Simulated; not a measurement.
# Timings for RbBr2: PBE, CCSD(T) and more

RbBr2 has 3 atoms, and is taken here as neutral and with spin multiplicity 2. A run at the CCSD(T)/def2-TZVPP level (136 basis functions) needed 10 s, on 4 threads of an AMD EPYC 9R45 (Zen 5), building on an earlier run.

Neighbour distances: Rb–Br 3.20 Å, Br–Br 2.96 Å. Single points, run with an electronic-structure code. Settings: unrestricted; core potential; started from an earlier run. Hardware for each run: 4 threads of an AMD EPYC 9R45 (Zen 5).

| Method | Basis | Energy (hartree) | Correlation energy (hartree) | Dipole (D) | Wall time | Notes |
| --- | --- | --- | --- | --- | --- | --- |
| LDA | def2-TZVP (129 functions) | −5165.27890 | – | – | 0.45 s | no search from other starts |
| PBE-D4 | def2-TZVP (129 functions) | −5171.72109 | – | – | 0.70 s | no search from other starts |
| B97M-V | def2-TZVP (129 functions) | −5171.58595 | – | – | 2.8 s | no search from other starts |
| r²SCAN-D4 | def2-TZVP (129 functions) | −5172.48114 | – | 10.46 | 1.6 s | no search from other starts; also forces |
| HF | def2-TZVP (129 functions) | −5168.72401 | – | – | 0.75 s | no search from other starts |
| PBE0-D4 | def2-TZVP (129 functions) | −5171.89696 | – | – | 2.2 s |  |
| r²SCAN0-D4 | def2-TZVP (129 functions) | −5172.46287 | – | – | 1.9 s | no search from other starts |
| B2PLYP | def2-TZVP (129 functions) | −5171.64080 | – | – | 1.4 s | 18 frozen orbitals; no search from other starts |
| MP2 | def2-TZVP (129 functions) | −5169.34132 | −0.61731 | – | 0.90 s | 18 frozen orbitals; no search from other starts |
| RPA@PBE | def2-TZVP (129 functions) | −5169.62355 | −0.93322 | – | 1.1 s | 18 frozen orbitals; no search from other starts |
| CCSD(T) | def2-TZVPP (136 functions) | −5169.41070 | −0.68656 | – | 10 s | 18 frozen orbitals; no search from other starts |

No ratio to PBE-D4/def2-TZVP is drawn for the higher levels, because of different settings or a start from an earlier run.

The CCSD(T)/def2-TZVPP run was launched with `dft run in.yaml --threads 4 --pin off --events-out ev --progress --plain --max-ram 3916MiB`.

Times are wall-clock times, each measured once on a shared host, where other jobs can slow it. The times of the program are those of a development build of December 2026. Unless noted, its times include a search for a lower state from other starts. Results belong to these settings; their convergence is not shown here.
